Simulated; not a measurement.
# AlSiH2O3I3 at 10 levels of theory: results, times and hardware

AlSiH2O3I3 has 10 atoms, and is taken here as neutral and with spin multiplicity 1. A run at the CCSD(T)/def2-TZVPP level needed 19 s, on one NVIDIA H100 GPU and 2 threads of an AMD EPYC 7R13 (Zen 3). Every run below took under a minute.

Neighbour distances include: Si–I 2.42 to 2.49 Å, Al–I 3.24 Å, Si–O 1.62 Å, Al–O 1.69 to 1.74 Å. Single points, computed with an electronic-structure code. Settings: def2-TZVPP; core potential.

| Method | Energy (hartree) | Dipole (D) | Wall time | Hardware | Notes |
| --- | --- | --- | --- | --- | --- |
| LDA | −1647.38144 | 1.09 | 1.9 s | 8 threads, Intel Xeon Platinum 8488C (Sapphire Rapids) | also forces |
| PBE-D4 | −1651.87706 | 1.04 | 2.5 s | 8 threads, Intel Xeon Platinum 8488C (Sapphire Rapids) | also forces |
| B97M-V | −1652.16588 | 1.07 | 8.0 s | 8 threads, Intel Xeon Platinum 8488C (Sapphire Rapids) | also forces |
| r²SCAN-D4 | −1652.61788 | 1.07 | 4.5 s | 8 threads, Intel Xeon Platinum 8488C (Sapphire Rapids) | also forces |
| B3LYP-D4 | −1652.76302 | 1.09 | 6.8 s | 8 threads, Intel Xeon Platinum 8488C (Sapphire Rapids) | also forces |
| PBE0-D4 | −1651.99847 | 1.09 | 6.8 s | 8 threads, Intel Xeon Platinum 8488C (Sapphire Rapids) | also forces |
| ωB97M-V | −1652.28311 | 1.09 | 12 s | 8 threads, Intel Xeon Platinum 8488C (Sapphire Rapids) | also forces |
| B2PLYP | −1651.54536 | – | 8.9 s | 8 threads, Intel Xeon Platinum 8488C (Sapphire Rapids) |  |
| MP2 | −1649.47538 | – | 7.1 s | 8 threads, Intel Xeon Platinum 8488C (Sapphire Rapids) |  |
| CCSD(T) | −1649.45254 | – | 19 s | 1 × NVIDIA H100 + 2 threads, AMD EPYC 7R13 (Zen 3) |  |

With matching settings and hardware, r²SCAN-D4 took about 1.8 times as long as PBE-D4, and ωB97M-V about 4.9 times. No ratio to PBE-D4 is drawn for B2PLYP, MP2 or CCSD(T), since the runs differ in hardware or settings.

The MP2 run was launched with `dft run input.yaml --threads 8 --pin off --max-ram 18432MiB --backend cpu --events-out ev --progress --plain --runs-dir out`.

Each time is the wall time of a single run on a host shared with other jobs, which makes it rough. Other jobs may have used the GPU too. The times of the program are those of a development build of December 2026. Unless noted, its times include a search for a lower state from other starts. Results belong to these settings; their convergence is not shown here.
